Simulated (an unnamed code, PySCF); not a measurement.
# Timings for LiCl2: PBE, CCSD(T) and more

LiCl2 has 3 atoms, and is taken here with a charge of +1 and with spin multiplicity 1. A run at the CCSD(T)/def2-TZVPPD level (124 basis functions) finished in 2.6 s in the unnamed code, on 2 threads of an Arm Neoverse V2.

Neighbour distances: Cl–Cl 2.00 Å, Li–Cl 2.42 Å. Single points, computed with the unnamed code. Hardware for each run: 2 threads of an Arm Neoverse V2.

| Method | Basis | Energy (hartree) | Correlation energy (hartree) | HOMO–LUMO gap (eV) | Wall time | Notes |
| --- | --- | --- | --- | --- | --- | --- |
| PBE-D4 | def2-TZVPPD (124 functions) | −927.30652 | – | – | 0.90 s |  |
| revPBE-D4 | def2-TZVPPD (124 functions) | −927.53916 | – | – | 0.90 s |  |
| B97M-V | def2-TZVPPD (124 functions) | −927.48279 | – | – | 3.4 s |  |
| r²SCAN-D4 | def2-TZVPPD (124 functions) | −927.63354 | – | – | 1.9 s |  |
| HF | STO-3G (23 functions) | −916.29168 | – | – | 0.05 s |  |
| B3LYP-D4 | def2-TZVPPD (124 functions) | −927.73656 | – | – | 1.4 s |  |
| PBE0-D4 | def2-TZVPPD (124 functions) | −927.37885 | – | 5.58 | 1.5 s |  |
| ωB97M-V | def2-TZVPPD (124 functions) | −927.64793 | – | – | 4.3 s |  |
| B2PLYP | def2-TZVPPD (124 functions) | −927.43493 | – | – | 1.9 s | 10 frozen orbitals |
| MP2 | def2-QZVPPD (193 functions) | −926.71954 | −0.45269 | – | 2.4 s | 10 frozen orbitals |
| CCSD(T) | def2-TZVPPD (124 functions) | −926.71038 | −0.47028 | – | 2.6 s | 10 frozen orbitals |

At the same numerical settings on the same kind of machine, ωB97M-V/def2-TZVPPD took about 1.3 times as long as B97M-V/def2-TZVPPD, B2PLYP/def2-TZVPPD about 0.58 times and CCSD(T)/def2-TZVPPD about 0.76 times. A ratio under one can come from fewer iterations or a quieter host. No ratio to B97M-V/def2-TZVPPD is drawn for MP2/def2-QZVPPD, since the runs differ in settings.

Another geometry was used too. Neighbour distances: Cl–Cl 2.05 Å, Li–Cl 2.46 to 2.50 Å. Single points, computed with PySCF 2.14.0 (with in-house routines). Settings: def2-TZVP (88 functions); density fitting. Each run used 1 thread of an Arm Neoverse V1.

| Method | Energy (hartree) | HOMO–LUMO gap (eV) |
| --- | --- | --- |
| PBE-D3(BJ) | −927.30458 | 2.73 |
| r²SCAN-D3(BJ) | −927.63060 | 3.14 |
| HF | −926.23608 | 12.95 |
| HSE06 | −927.41243 | 4.48 |

No ratio to PBE-D3(BJ) is drawn for r²SCAN-D3(BJ) or HSE06, because of different settings or a very short run.

The CCSD(T)/def2-TZVPPD run was launched with `dft run in.yaml --threads 2 --pin off --events-out ev --progress --plain --max-ram 5222MiB`.

Times are wall-clock times, each measured once on a host shared with other jobs, which makes it rough. The unnamed code was a development build of December 2026, and later builds may differ in speed. Unless noted, its times include a search for a lower state from other starts. The results hold for the settings shown, and need not be converged.
